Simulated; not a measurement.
# Timings for K27Nb27O80: PBEsol and HSE06

The system is a supercell of composition K27Nb27O80 with a charge of +2 per cell. A run at the HSE06 level (134 atoms, 1×1×1 shifted k mesh) took 2.4 min, on one NVIDIA H100 GPU and 4 threads of an AMD EPYC 7R13 (Zen 3).

Cell: 134 atoms, edges of 11.959 Å, angles of 90°, 12.77 Å³ per atom. Single point with forces, populations and analysis of states, run with an electronic-structure code. Settings: plane waves to 420 eV with PAW; a 1×1×1 shifted k mesh; no spin polarisation; symmetry off. HSE06 took 2.4 min on one NVIDIA H100 GPU and 4 threads of an AMD EPYC 7R13 (Zen 3). Result: gap 3.58 eV, largest force 0.408 eV/Å.

Starting cell: 134 atoms, edges of 11.959 Å, angles of 90°, 12.77 Å³ per atom. Its atoms' positions may differ from those above. Relaxation of the atoms, computed with an electronic-structure code. Further output: populations. Settings: plane waves to 420 eV with PAW; a 1×1×1 shifted k mesh; no spin polarisation; symmetry off. PBEsol took 21 s on one NVIDIA H100 GPU and 4 threads of an AMD EPYC 7R13 (Zen 3). Result: gap 2.21 eV.

The HSE06 run was launched with `dft run in.yaml --threads 4 --pin off --max-ram 61750MiB --runs-dir r --events-out ev --progress --plain --backend cuda --devices 0, --max-vram 37GiB`.

Each time is the wall time of a single run on a host shared with other jobs, which makes it rough. Other jobs may have used the GPU too. The times of the program are those of a development build of December 2026. Gaps lie between the cell's highest filled and lowest empty level on the k mesh. Results belong to these settings; their convergence is not shown here.
